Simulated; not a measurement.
What PBE and CCSD(T) cost for Mg2Si2

Mg2Si2 has 4 atoms, and is taken here with a charge of −1 and with spin multiplicity 2. A run at the CCSD(T)/def2-TZVPPD level (166 basis functions) took 99 s, on 4 threads of an Arm Neoverse V2, building on an earlier run. Every run below took under five minutes.

Neighbour distances: Si–Si 2.30 Å, Mg–Si 2.60 to 2.62 Å. Single points, run with an electronic-structure code. Settings: unrestricted; no search from other starts; started from an earlier run. Each run used 4 threads of an Arm Neoverse V2.

Method      Basis                        Energy (hartree)  Correlation energy (hartree)  Wall time  Notes
PBE-D4      def2-TZVPD (156 functions)   −978.62515        –                             3.0 s      also forces
revPBE-D4   def2-TZVPD (156 functions)   −978.96166        –                             2.8 s
r²SCAN-D4   def2-TZVPD (156 functions)   −979.04597        –                             6.0 s
HF          def2-TZVPD (156 functions)   −977.06037        –                             3.9 s
LC-ωPBE     def2-TZVPD (156 functions)   −978.76769        –                             6.0 s
PBE0-D4     def2-TZVPD (156 functions)   −978.70222        –                             3.2 s
r²SCANh-D4  def2-TZVPD (156 functions)   −979.03654        –                             6.5 s
PBE-QIDH    def2-TZVPD (156 functions)   −978.44267        –                             4.6 s      12 frozen orbitals
MP2         def2-TZVPD (156 functions)   −977.65710        −0.59671                      2.6 s      12 frozen orbitals
RPA@PBE     def2-TZVPD (156 functions)   −978.01431        −1.01877                      3.5 s      12 frozen orbitals
CCSD(T)     def2-TZVPPD (166 functions)  −977.72744        −0.66700                      99 s       12 frozen orbitals

No ratio to PBE-D4/def2-TZVPD is drawn for the higher levels, since the runs differ in settings. The highest filled level lies above zero in at least one run, where the extra charge is then held only by the finite basis. ⟨S²⟩ of the unrestricted determinant reaches 1.90, against 0.75 for a pure spin state.

The CCSD(T)/def2-TZVPPD run was launched with:
    dft run in.yaml --threads 4 --pin off --events-out ev --progress --plain --max-ram 3916MiB

Each time is the wall time of a single run on a shared host, where other jobs can slow it. The program was a development build of December 2026, and later builds may differ in speed. The results hold for the settings shown, and need not be converged.
